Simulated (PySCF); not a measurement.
# C8H11NSi at 2 levels of theory: results, times and hardware

C8H11NSi (SMILES c1ccc(C2C[SiH2]C2)nc1) has 21 atoms, and is taken here as neutral and with spin multiplicity 1. An NMR calculation at the PBE0/pcSseg-1 level (232 basis functions) took 47 s in PySCF, on 1 thread of an Arm Neoverse V1.

Neighbour distances include: Si–C 1.89 to 1.90 Å, C–N 1.33 Å, C–C 1.39 to 1.57 Å, Si–H 1.50 Å. NMR calculations, computed with PySCF 2.14.0 (with in-house routines). Settings: pcSseg-1 (232 functions); density fitting. Hardware for each run: 1 thread of an Arm Neoverse V1.

| Method | Mean C shielding (ppm) | Mean H shielding (ppm) | HOMO–LUMO gap (eV) | Wall time | Notes |
| --- | --- | --- | --- | --- | --- |
| PBE0 | 83.0 | 26.43 | 6.59 | 47 s | continuum solvent, water |
| mPW1PW91 | 82.8 | 26.63 | 6.58 | 46 s |  |

No ratio is drawn from the two times, since the runs differ in settings.

Each time is the wall time of a single run on a host shared with other jobs, which makes it rough. Results belong to these settings; their convergence is not shown here.
